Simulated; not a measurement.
Ge4H10ClF: results and run times by method

Ge4H10ClF has 16 atoms, and is taken here as neutral and with spin multiplicity 1. A run at the CCSD(T)/def2-TZVPP level (405 basis functions) finished in 39 s, on one NVIDIA H100 GPU and 4 threads of an AMD EPYC 7R13 (Zen 3). Every run below took under a minute.

Neighbour distances: Ge–Ge 2.44 Å, Ge–F 1.77 Å, Ge–H 1.54 to 1.55 Å, Cl–H 1.28 Å. No bond of normal length joins Ge4H9F and HCl, which come within 2.01 Å. The geometry need not be a minimum. Single points, computed with an electronic-structure code.

Method     Basis                       Energy (hartree)  Correlation energy (hartree)  HOMO–LUMO gap (eV)  Wall time  Hardware                                            Notes
BLYP-D4    def2-TZVPP (405 functions)  −8874.40524       –                             –                   3.9 s      1 × NVIDIA H100 + 4 threads, AMD EPYC 7R13 (Zen 3)
PBE-D4     def2-TZVPP (405 functions)  −8872.63903       –                             –                   3.3 s      1 × NVIDIA H100 + 4 threads, AMD EPYC 7R13 (Zen 3)
B97M-V     def2-TZVPP (405 functions)  −8872.48961       –                             –                   6.5 s      1 × NVIDIA H100 + 4 threads, AMD EPYC 7R13 (Zen 3)
r²SCAN-D4  def2-TZVPP (405 functions)  −8874.08485       –                             –                   4.6 s      1 × NVIDIA H100 + 4 threads, AMD EPYC 7R13 (Zen 3)
HF         STO-3G (96 functions)       −8765.54686       –                             –                   0.85 s     4 threads, AMD EPYC 7R13 (Zen 3)
B3LYP-D4   def2-TZVPP (405 functions)  −8874.42697       –                             –                   6.5 s      1 × NVIDIA H100 + 4 threads, AMD EPYC 7R13 (Zen 3)
PBE0-D4    def2-TZVPP (405 functions)  −8872.90140       –                             6.74                6.0 s      1 × NVIDIA H100 + 4 threads, AMD EPYC 7R13 (Zen 3)
ωB97M-V    def2-TZVPP (405 functions)  −8873.64244       –                             –                   4.2 s      1 × NVIDIA H100 + 4 threads, AMD EPYC 7R13 (Zen 3)
B2PLYP     def2-TZVPP (405 functions)  −8872.51740       –                             –                   3.6 s      1 × NVIDIA H100 + 4 threads, AMD EPYC 7R13 (Zen 3)  42 frozen orbitals
MP2        def2-QZVPP (783 functions)  −8869.13447       −2.61045                      –                   8.5 s      1 × NVIDIA H100 + 4 threads, AMD EPYC 7R13 (Zen 3)  42 frozen orbitals
RPA@PBE    def2-TZVPP (405 functions)  −8868.61931       −2.42358                      –                   4.0 s      1 × NVIDIA H100 + 4 threads, AMD EPYC 7R13 (Zen 3)  42 frozen orbitals
CCSD(T)    def2-TZVPP (405 functions)  −8867.96015       −1.62172                      –                   39 s       1 × NVIDIA H100 + 4 threads, AMD EPYC 7R13 (Zen 3)  42 frozen orbitals

No ratio to PBE-D4/def2-TZVPP is drawn for the higher levels, because of different settings or a GPU on a shared host. A busy host probably lengthened the runs of ωB97M-V/def2-TZVPP, B2PLYP/def2-TZVPP and RPA@PBE/def2-TZVPP.

The CCSD(T)/def2-TZVPP run was launched with:
    dft run in.yaml --threads 4 --pin off --events-out ev --progress --plain --max-ram 41984MiB --backend cuda --devices 0, --max-vram 37GiB

Each time is the wall time of a single run on a host shared with other jobs, which makes it rough. Other jobs may have used the GPU too. The times of the program are those of a development build of December 2026. Unless noted, its times include a search for a lower state from other starts. The results hold for the settings shown, and need not be converged.
